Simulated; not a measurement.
# How long does r²SCAN take for MgMn5FeO12?

The system is a periodic cell of composition MgMn5FeO12. A run at the r²SCAN level (19 atoms, 5×5×2 k mesh) needed 8.0 min, on 2 threads of an Arm Neoverse V2. Every run below took under ten minutes.

Cell: 19 atoms, space group P1, edges of 5.088, 5.094 and 10.041 Å, angles of 86°, 82.5° and 61°, 11.88 Å³ per atom. Single points with forces, stress, populations and field gradients, run with an electronic-structure code. Settings: a 5×5×2 k mesh; spin-polarised. Each run used 2 threads of an Arm Neoverse V2.

| Method | Basis | Gap (eV) | Pressure (GPa) | Largest force (eV/Å) | Net moment (μB) | Wall time | Notes |
| --- | --- | --- | --- | --- | --- | --- | --- |
| PBE | PAW, 420 eV | 0.18 | −6.4 | 0.812 | 1.00 | 6.5 min |  |
| r²SCAN | PAW, 500 eV | 0.84 | −10.5 | – | 1.00 | 8.0 min | also fields on a grid |

No ratio is drawn from the two times, since the runs differ in settings. The forces show that the atoms are well away from equilibrium.

The r²SCAN run was launched with `dft run input.yaml --threads 2 --pin off --max-ram 5120MiB --backend cpu --events-out ev --progress --plain --runs-dir out`.

Times are wall-clock times, each measured once on a shared host, where other jobs can slow it. The program was a development build of December 2026, and later builds may differ in speed. With spin, its times can include a search for a lower state. Gaps are read on the k mesh, which can miss the band edges. Some runs may not have reached the lowest state. Results belong to these settings; their convergence is not shown here.
